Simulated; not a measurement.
# Timings for C2H5AlFI: r²SCAN and PBE0

C2H5AlFI (SMILES C[CH2][Al]([F])[I]) has 10 atoms, and is taken here as neutral and with spin multiplicity 3, which need not be its ground state. A run at the PBE0/def2-SVPD level (162 basis functions) took 53 s, on 2 threads of an Arm Neoverse V2.

Neighbour distances include: Al–I 2.48 Å, Al–F 1.67 Å, Al–C 1.95 Å, C–C 1.54 Å. Single point, run with an electronic-structure code. Settings: def2-SVPD (162 functions); unrestricted; core potential. PBE0 took 53 s on 2 threads of an Arm Neoverse V2. Result: energy −718.64982 hartree.

Another geometry was used too. Neighbour distances include: Al–I 2.52 Å, Al–F 1.65 Å, Al–C 1.99 Å, C–C 1.53 Å. Single point, computed with an electronic-structure code. Settings: def2-SVP (111 functions); unrestricted; no search from other starts; core potential. r²SCAN-D4 took 4.8 s on 2 threads of an Arm Neoverse V2. Result: energy −718.92966 hartree.

The PBE0/def2-SVPD run was launched with `dft run input.yaml --threads 2 --pin off --max-ram 4350MiB --events-out events.jsonl --progress --plain --runs-dir runs`.

Each time is the wall time of a single run on a host shared with other jobs, which makes it rough. The times of the program are those of a development build of December 2026. Unless noted, its times include a search for a lower state from other starts. Results belong to these settings; their convergence is not shown here.
